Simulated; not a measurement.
# C7H11O2 at 5 levels of theory: results, times and hardware

C7H11O2 has 20 atoms, and is taken here as neutral and with spin multiplicity 2. A run at the MP2/def2-SVP level (181 basis functions) took 3.3 s, on 8 threads of an Arm Neoverse V1.

Neighbour distances: C–O 1.21 to 1.46 Å, C–C 1.32 to 1.52 Å, C–H 1.10 Å. Single points, computed with an electronic-structure code. Settings: def2-SVP (181 functions); unrestricted. Each run used 8 threads of an Arm Neoverse V1.

| Method | Energy (hartree) | Correlation energy (hartree) | Wall time | Notes |
| --- | --- | --- | --- | --- |
| PBE | −422.89633 | – | 2.9 s |  |
| r²SCAN | −423.18163 | – | 5.7 s |  |
| HF | −420.83197 | – | 2.2 s |  |
| B3LYP | −423.42231 | – | 3.9 s |  |
| MP2 | −422.11083 | −1.27886 | 3.3 s | 9 frozen orbitals |

No ratio to PBE is drawn for r²SCAN, B3LYP or MP2, since the runs differ in settings. ⟨S²⟩ of the unrestricted determinant reaches 1.03, against 0.75 for a pure spin state.

The MP2 run was launched with `dft run job.yaml --threads 8 --pin off --max-ram 17400MiB --events-out events.jsonl --progress --plain --runs-dir runs`.

Each time is the wall time of a single run on a host shared with other jobs, which makes it rough. The program was a development build of December 2026, and later builds may differ in speed. Unless noted, its times include a search for a lower state from other starts. The results hold for the settings shown, and need not be converged.
